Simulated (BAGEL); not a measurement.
Si2NH5Cl at 3 levels of theory: results, times and hardware

Si2NH5Cl has 9 atoms, and is taken here with a charge of +1 and with spin multiplicity 1. A run at the B3LYP/def2-SVP level (93 basis functions) needed 14 s in BAGEL, on 1 thread of an Arm Neoverse V2.

Neighbour distances include: Si–Cl 2.06 Å, Si–Si 2.29 Å, Si–N 1.72 Å, Si–H 1.47 to 1.48 Å. Single points, run with BAGEL 1.2.2. Settings: def2-SVP (93 functions); density fitting with qzvpp-jkfit. Each one ran with 1 thread of an Arm Neoverse V2.

Method  Energy (hartree)  HOMO–LUMO gap (eV)  Wall time
HF      −1094.09203       8.45                2.3 s
B3LYP   −1096.34474       1.30                14 s
PBE0    −1095.82882       1.74                13 s

No ratio to HF is drawn for B3LYP or PBE0, because of a very short run.

The B3LYP run was launched with:
    BAGEL_NUM_THREADS=1 BAGEL input.json > input.out

Times are wall-clock times, each measured once on a shared host, where other jobs can slow it. The results hold for the settings shown, and need not be converged.
